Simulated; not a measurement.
# The cost of calculations on C2H6AlLiO

C2H6AlLiO (SMILES [Li][O][Al]([CH3])[CH3]) has 11 atoms, and is taken here as neutral and with spin multiplicity 1. A run at the CCSD(T)/def2-SVP level (99 basis functions) finished in 7.2 s, on 2 threads of an Arm Neoverse V1. Every run below took under ten seconds.

Neighbour distances: Al–O 1.69 Å, Al–C 1.98 Å, Li–O 1.61 Å, C–H 1.10 to 1.11 Å. Single points, computed with an electronic-structure code. Hardware for each run: 2 threads of an Arm Neoverse V1.
- PBE0 (def2-TZVPD, 228 functions; also forces): 8.4 s; energy −404.86030 hartree, HOMO–LUMO gap 5.09 eV, dipole 6.28 D
- MP2 (def2-TZVPP, 238 functions; 8 frozen orbitals): 5.7 s; energy −404.36017 hartree, correlation energy −0.72601 hartree
- CCSD(T) (def2-SVP, 99 functions; 8 frozen orbitals): 7.2 s; energy −403.97492 hartree, correlation energy −0.61167 hartree

No ratio to PBE0/def2-TZVPD is drawn for MP2/def2-TZVPP or CCSD(T)/def2-SVP, since the runs differ in settings.

Another geometry was used too. Neighbour distances: Al–O 1.65 Å, Al–C 2.01 Å, Li–O 1.59 Å, C–H 1.09 Å. Single point, run with an electronic-structure code. Settings: def2-SVP (99 functions); no search from other starts. r²SCAN-D4 took 1.7 s on 2 threads of an Arm Neoverse V1. Result: energy −404.78347 hartree.

The CCSD(T)/def2-SVP run was launched with `dft run input.yaml --threads 2 --pin off --max-ram 4350MiB --events-out events.jsonl --progress --plain --runs-dir runs`.

Each time is the wall time of a single run on a host shared with other jobs, which makes it rough. The times of the program are those of a development build of December 2026. Unless noted, its times include a search for a lower state from other starts. The results hold for the settings shown, and need not be converged.
